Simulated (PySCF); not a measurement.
# What WP04 and PBE0 cost for C4H2F4N2Se

C4H2F4N2Se (SMILES Fc1n[se]nc1CC(F)(F)F) has 13 atoms, and is taken here as neutral and with spin multiplicity 1. An NMR calculation at the PBE0/pcSseg-1 level (221 basis functions) finished in 85 s in PySCF, on 2 threads of an AMD EPYC. Every run below took under five minutes.

Neighbour distances include: N–Se 1.80 Å, C–F 1.32 to 1.34 Å, C–N 1.29 to 1.30 Å, C–C 1.45 to 1.51 Å. NMR calculations, computed with PySCF 2.14.0 (with in-house routines). Settings: density fitting. Each one ran with 2 threads of an AMD EPYC.

| Method | Basis | Mean C shielding (ppm) | Mean H shielding (ppm) | HOMO–LUMO gap (eV) | Wall time | Notes |
| --- | --- | --- | --- | --- | --- | --- |
| PBE0 | pcSseg-1 (221 functions) | 64.6 | 27.79 | 5.61 | 85 s | also field gradients and fields on a grid |
| WP04 | pcSseg-2 (451 functions) | 46.6 | 28.05 | 4.53 | 3.6 min |  |

No cost ratio is given, since the runs differ in settings.

Times are wall-clock times, each measured once on a host shared with other jobs, which makes it rough. The results hold for the settings shown, and need not be converged.
